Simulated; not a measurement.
# How long does RPA@PBE take for H2O2?

H2O2 has 4 atoms, and is taken here as neutral and with spin multiplicity 5, which need not be its ground state. A run at the RPA@PBE/cc-pVDZ level (38 basis functions) needed 0.78 s, on 1 thread of an Arm Neoverse V2. Every run below took under ten seconds.

Neighbour distances: O–H 0.97 Å. No bond of normal length joins HO and HO, which come within 1.88 Å. Single points, run with an electronic-structure code. Settings: cc-pVDZ (38 functions); unrestricted. Hardware for each run: 1 thread of an Arm Neoverse V2.

| Method | Energy (hartree) | Correlation energy (hartree) | Wall time | Notes |
| --- | --- | --- | --- | --- |
| PBE | −151.05358 | – | 0.57 s |  |
| B97M-V | −151.16646 | – | 2.5 s |  |
| r²SCAN | −151.14414 | – | 1.4 s |  |
| HF | −150.51253 | – | 0.60 s |  |
| B3LYP | −151.21104 | – | 0.90 s |  |
| PBE0 | −151.05025 | – | 1.1 s |  |
| ωB97M-V | −151.14215 | – | 3.3 s |  |
| B2PLYP | −151.07286 | – | 1.4 s | 2 frozen orbitals |
| RPA@PBE | −151.01561 | −0.53497 | 0.78 s | 2 frozen orbitals |

No ratio to PBE is drawn for the higher levels, because of searches for a lower state.

The RPA@PBE run was launched with `dft run in.yaml --threads 1 --pin off --events-out ev --progress --plain --max-ram 2393MiB`.

Times are wall-clock times, each measured once on a host shared with other jobs, which makes it rough. The times of the program are those of a development build of December 2026. Unless noted, its times include a search for a lower state from other starts. Results belong to these settings; their convergence is not shown here.
